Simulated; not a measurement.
# How long does CCSD(T) take for C4H4Cl3NO?

C4H4Cl3NO (SMILES NC(=O)C=CC(Cl)(Cl)Cl) has 13 atoms, and is taken here as neutral and with spin multiplicity 1. A run at the CCSD(T)/def2-SVP level (158 basis functions) needed 70 s, on 4 threads of an Arm Neoverse V1. Every run below took under five minutes.

Neighbour distances include: C–Cl 1.79 to 1.80 Å, C–O 1.22 Å, C–N 1.36 Å, C–C 1.34 to 1.50 Å. Single points, computed with an electronic-structure code. Each one ran with 4 threads of an Arm Neoverse V1.
- MP2 (def2-TZVPP, 368 functions; 21 frozen orbitals): 19 s; energy −1663.37957 hartree, correlation energy −1.64470 hartree
- CCSD(T) (def2-SVP, 158 functions; 21 frozen orbitals): 70 s; energy −1662.31612 hartree, correlation energy −1.38596 hartree

No cost ratio is given, since the runs differ in settings.

Another geometry was used too. Neighbour distances include: C–Cl 1.77 to 1.79 Å, C–O 1.21 Å, C–N 1.35 Å, C–C 1.33 to 1.49 Å. Single point, computed with an electronic-structure code. Settings: def2-SVP (158 functions); no search from other starts. r²SCAN-D4 took 3.3 s on 4 threads of an Arm Neoverse V1. Result: energy −1664.51037 hartree.

The CCSD(T)/def2-SVP run was launched with `dft run input.yaml --threads 4 --pin off --max-ram 7830MiB --events-out events.jsonl --progress --plain --runs-dir runs`.

Times are wall-clock times, each measured once on a host shared with other jobs, which makes it rough. The times of the program are those of a development build of December 2026. Unless noted, its times include a search for a lower state from other starts. The results hold for the settings shown, and need not be converged.
